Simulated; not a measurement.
# C5H9GeN: results and run times by method

C5H9GeN (SMILES Cc1[nH]cc[c]1[GeH3]) has 16 atoms, and is taken here as neutral and with spin multiplicity 1. A run at the CCSD(T)/def2-SVP level (161 basis functions) took 4.7 min, on 2 threads of an AMD EPYC (Zen 3). Every run below took under five minutes.

Neighbour distances include: Ge–C 1.94 Å, C–N 1.38 Å, C–C 1.39 to 1.49 Å, Ge–H 1.55 to 1.56 Å. Single points, run with an electronic-structure code. Each one ran with 2 threads of an AMD EPYC (Zen 3).

| Method | Basis | Energy (hartree) | Correlation energy (hartree) | Wall time | Notes |
| --- | --- | --- | --- | --- | --- |
| MP2 | def2-TZVPP (360 functions) | −2325.75142 | −1.28662 | 67 s | 15 frozen orbitals |
| CCSD(T) | def2-SVP (161 functions) | −2325.09754 | −1.16595 | 4.7 min | 15 frozen orbitals |

No cost ratio is given, since the runs differ in settings.

Another geometry was used too. Neighbour distances include: Ge–C 1.93 Å, C–N 1.36 Å, C–C 1.36 to 1.49 Å, Ge–H 1.49 to 1.50 Å. Single point, run with an electronic-structure code. Settings: def2-SVP (161 functions); no search from other starts. r²SCAN-D4 took 8.7 s on 2 threads of an AMD EPYC (Zen 3). Result: energy −2327.09595 hartree, HOMO–LUMO gap 5.26 eV.

The CCSD(T)/def2-SVP run was launched with `dft run input.yaml --threads 2 --pin off --max-ram 5220MiB --events-out events.jsonl --progress --plain --runs-dir runs`.

Each time is the wall time of a single run on a shared host, where other jobs can slow it. The program was a development build of December 2026, and later builds may differ in speed. Unless noted, its times include a search for a lower state from other starts. The results hold for the settings shown, and need not be converged.
